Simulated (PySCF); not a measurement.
# C7H12O: results and run times by method

C7H12O (SMILES CC#CCCOCC) has 20 atoms, and is taken here as neutral and with spin multiplicity 1. An NMR calculation at the PBE0/pcSseg-1 level (196 basis functions) took 23 s in PySCF, on 1 thread of an Arm Neoverse V2.

Neighbour distances: C–O 1.41 Å, C–C 1.20 to 1.53 Å, C–H 1.09 to 1.10 Å. NMR calculations, computed with PySCF 2.14.0 (with in-house routines). Settings: density fitting. Hardware for each run: 1 thread of an Arm Neoverse V2.

| Method | Basis | Mean C shielding (ppm) | Mean H shielding (ppm) | HOMO–LUMO gap (eV) | Wall time | Notes |
| --- | --- | --- | --- | --- | --- | --- |
| PBE | STO-3G (52 functions) | 189.7 | 31.41 | 6.01 | 7.8 s |  |
| PBE0 | pcSseg-1 (196 functions) | 136.6 | 29.28 | 8.61 | 23 s | also field gradients |

No ratio is drawn from the two times, since the runs differ in settings.

Each time is the wall time of a single run on a shared host, where other jobs can slow it. Results belong to these settings; their convergence is not shown here.
